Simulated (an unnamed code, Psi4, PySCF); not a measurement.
Timings for SiAsH5: PBE, CCSD(T) and more

SiAsH5 has 7 atoms, and is taken here as neutral and with spin multiplicity 1.

Neighbour distances: Si–As 2.37 Å, As–H 1.52 Å, Si–H 1.49 Å. Single points, computed with the unnamed code.

Method          Basis                    Energy (hartree)  Correlation energy (hartree)  HOMO–LUMO gap (eV)  Wall time  Hardware                                            Notes
PBE             cc-pVDZ (70 functions)   −2527.83013       –                             5.99                1.7 s      1 thread, Arm Neoverse V1
r²SCAN          cc-pVDZ (70 functions)   −2528.28981       –                             –                   4.1 s      1 thread, Arm Neoverse V1
HF              cc-pVDZ (70 functions)   −2526.00455       –                             –                   1.8 s      1 thread, Arm Neoverse V1                           unrestricted
B3LYP           cc-pVDZ (70 functions)   −2528.39853       –                             –                   2.7 s      1 thread, Arm Neoverse V1
PBE0            cc-pVDZ (70 functions)   −2527.93312       –                             7.88                2.7 s      1 thread, Arm Neoverse V1
ωB97M-V         cc-pVDZ (70 functions)   −2528.16197       –                             11.77               12 s       1 thread, Arm Neoverse V1
B2PLYP          cc-pVDZ (70 functions)   −2527.76933       –                             –                   3.8 s      1 thread, Arm Neoverse V1                           19 frozen orbitals
MP2             6-31G* (64 functions)    −2526.06348       −0.34221                      –                   1.5 s      1 thread, Arm Neoverse V1                           14 frozen orbitals
RPA@PBE         cc-pVDZ (70 functions)   −2526.41982       −0.44445                      –                   3.2 s      1 thread, Arm Neoverse V1                           19 frozen orbitals
MRCISD+Q(8,8)   cc-pVDZ (70 functions)   −2526.28000       –                             –                   33 s       1 thread, Arm Neoverse V1                           frozen core
SC-NEVPT2(8,8)  cc-pVDZ (70 functions)   −2526.23135       –                             –                   29 s       1 thread, Arm Neoverse V1                           frozen core
CCSD(T)         cc-pVDZ (70 functions)   −2526.28008       −0.27553                      –                   2.0 s      1 thread, Arm Neoverse V1                           19 frozen orbitals
CCSD(T)         cc-pVTZ (147 functions)  −2526.42972       −0.33496                      –                   3.6 s      1 × NVIDIA H100 + 2 threads, AMD EPYC 7R13 (Zen 3)  19 frozen orbitals; also forces
BCCD(T)         cc-pVDZ (70 functions)   −2526.28011       −0.27556                      –                   2.5 s      1 thread, Arm Neoverse V1                           19 frozen orbitals
CCSDT(Q)        cc-pVDZ (70 functions)   −2526.28149       −0.27694                      –                   38 s       1 thread, Arm Neoverse V1                           19 frozen orbitals

On like hardware and at like settings, SC-NEVPT2(8,8)/cc-pVDZ took about 17 times as long as PBE/cc-pVDZ, CCSD(T)/cc-pVDZ about 1.2 times and CCSDT(Q)/cc-pVDZ about 22 times. No ratio to PBE/cc-pVDZ is drawn for MP2/6-31G* or CCSD(T)/cc-pVTZ, since the runs differ in hardware or settings. CCSDT(Q)/cc-pVDZ lies 1.41 millihartree below CCSD(T)/cc-pVDZ.

Neighbour distances: Si–As 2.37 Å, As–H 1.52 Å, Si–H 1.49 Å. Single points, run with PySCF 2.14.0. Settings: def2-TZVPP (160 functions). Each one ran with 1 thread of an Intel Xeon Platinum 8259CL (Cascade Lake).

Method     Energy (hartree)  Correlation energy (hartree)  HOMO–LUMO gap (eV)  Dipole (D)  Notes
PBE-D4     −2527.88194       –                             5.86                0.32
r²SCAN-D4  −2528.33836       –                             6.44                0.41
B3LYP-D4   −2528.45532       –                             7.30                0.30
B2PLYP     −2527.87487       –                             –                   –           14 frozen orbitals
MP2        −2526.46010       −0.41004                      –                   –           14 frozen orbitals

No ratio to PBE-D4 is drawn for the higher levels, since the runs differ in settings.

Neighbour distances: Si–As 2.37 Å, As–H 1.52 Å, Si–H 1.49 Å. Single points, run with Psi4 1.11. Settings: density fitting.

Method     Basis                       Energy (hartree)  Correlation energy (hartree)  HOMO–LUMO gap (eV)  Dipole (D)  Hardware                                                 Notes
PBE-D4     def2-TZVPP (160 functions)  −2527.88200       –                             5.86                0.32        2 threads, Intel Xeon at 2.5 GHz (Skylake/Cascade Lake)
r²SCAN-D4  def2-TZVPP (160 functions)  −2528.33833       –                             6.44                0.41        2 threads, Intel Xeon Platinum 8259CL (Cascade Lake)
B3LYP-D4   def2-TZVPP (160 functions)  −2528.45535       –                             7.30                0.30        2 threads, Intel Xeon at 2.5 GHz (Skylake/Cascade Lake)
MP2        def2-QZVPP (309 functions)  −2526.80699       −0.70251                      –                   –           2 threads, Intel Xeon at 2.5 GHz (Skylake/Cascade Lake)  14 frozen orbitals; density fitting for correlation
CCSD(T)    def2-TZVPP (160 functions)  −2526.51111       −0.46110                      –                   –           2 threads, Intel Xeon Platinum 8259CL (Cascade Lake)     14 frozen orbitals; density fitting for correlation

No ratio to PBE-D4/def2-TZVPP is drawn for the higher levels, since the runs differ in hardware or settings.

The CCSD(T)/def2-TZVPP run was launched with:
    psi4 -i ash5si.in -o ash5si.out -n 2

Times are wall-clock times, each measured once on a shared host, where other jobs can slow it. Other jobs may have used the GPU too. The times of the unnamed code are those of a development build of December 2026. Unless noted, its times include a search for a lower state from other starts. Results belong to these settings; their convergence is not shown here.
